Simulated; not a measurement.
# How long does r²SCAN take for GeSi2H5F?

GeSi2H5F (SMILES [F][Ge-]=[SiH][SiH3].[H+]) has 9 atoms, and is taken here as neutral and with spin multiplicity 1. A run at the r²SCAN-D4/def2-SVP level (107 basis functions) took 2.7 s, on 2 threads of an Intel Xeon Platinum 8259CL (Cascade Lake).

Neighbour distances: Ge–Si 2.45 Å, Ge–F 1.85 Å, Si–Si 2.33 Å, Si–H 1.46 to 1.49 Å. No bond of normal length joins GeSi2H4F and H, which come within 1.98 Å. Single points, run with an electronic-structure code. Each run used 2 threads of an Intel Xeon Platinum 8259CL (Cascade Lake).

| Method | Basis | Energy (hartree) | HOMO–LUMO gap (eV) | Wall time | Notes |
| --- | --- | --- | --- | --- | --- |
| r²SCAN-D4 | def2-SVP (107 functions) | −2758.18021 | 2.81 | 2.7 s | no search from other starts |
| HF | STO-3G (46 functions) | −2723.78591 | – | 0.38 s |  |

No cost ratio is given, since the runs differ in settings.

The r²SCAN-D4/def2-SVP run was launched with `dft run input.yaml --threads 2 --pin off --max-ram 4350MiB --events-out events.jsonl --progress --plain --runs-dir runs`.

Times are wall-clock times, each measured once on a shared host, where other jobs can slow it. The program was a development build of December 2026, and later builds may differ in speed. Unless noted, its times include a search for a lower state from other starts. Results belong to these settings; their convergence is not shown here.
